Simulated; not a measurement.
# How long does HSE06 take for Zn27Se27O?

The system is a supercell of composition Zn27Se27O. A run at the HSE06 level (55 atoms, 1×1×1 shifted k mesh) needed 43 s, on one NVIDIA H100 GPU and 2 threads of an AMD EPYC 7R13 (Zen 3). Every run below took under a minute.

Cell: 55 atoms, edges of 12.017 Å, angles of 60°, 22.31 Å³ per atom. Single points with forces, computed with an electronic-structure code. Settings: no spin polarisation. Each run used one NVIDIA H100 GPU and 2 threads of an AMD EPYC 7R13 (Zen 3).

| Method | Basis | k mesh | Gap (eV) | Largest force (eV/Å) | Wall time |
| --- | --- | --- | --- | --- | --- |
| PBE | PAW (an earlier set), 420 eV | 2×2×2 shifted | 1.80 | 0.156 | 8.2 s |
| r²SCAN | PAW (an earlier set), 500 eV | 1×1×1 shifted | 2.17 | 0.245 | 5.0 s |
| HSE06 | PAW (an earlier set), 420 eV | 1×1×1 shifted | 2.74 | 0.268 | 43 s |

No ratio to PBE is drawn for r²SCAN or HSE06, since the runs differ in settings.

Times are wall-clock times, each measured once on a shared host, where other jobs can slow it. Other jobs may have used the GPU too. The times of the program are those of a development build of December 2026. Gaps lie between the cell's highest filled and lowest empty level on the k mesh. Results belong to these settings; their convergence is not shown here.
